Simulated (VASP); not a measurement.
# Cu3Sb at 2 levels of theory: results, times and hardware

The system is a crystal of composition Cu3Sb. A relaxation of cell and atoms at the r²SCAN level (4 atoms, 12×12×12 k mesh) took 11 min in VASP, with 1 MPI rank on an Intel Xeon.

Starting cell: 4 atoms, space group Pm-3m, edges of 3.897 Å, angles of 90°, 14.80 Å³ per atom. Relaxations of cell and atoms, run with VASP 6.6.1. Settings: plane waves to 600 eV with PAW (Cu, Sb); a 12×12×12 k mesh; no spin polarisation.

| Method | Relaxed volume (Å³/atom) | Gap (eV) | Wall time | Hardware | Notes |
| --- | --- | --- | --- | --- | --- |
| PBE+U | 14.95 | none | 1.7 min | 1 MPI rank, Intel Xeon 6975P-C (Granite Rapids) | U = 5 eV on Cu |
| r²SCAN | 14.46 | none | 11 min | 1 MPI rank, Intel Xeon |  |

No ratio is drawn from the two times, since the runs differ in hardware and settings. The cell relaxes to 14.46 Å³ per atom with r²SCAN, against 14.95 with PBE+U. The time of r²SCAN includes a first step with PBE, which took 47 s.

Each step of the r²SCAN run was launched with `mpirun -np 1 vasp_std > vasp.out`.

Each time is the wall time of a single run on a shared host, where other jobs can slow it. Results belong to these settings; their convergence is not shown here.
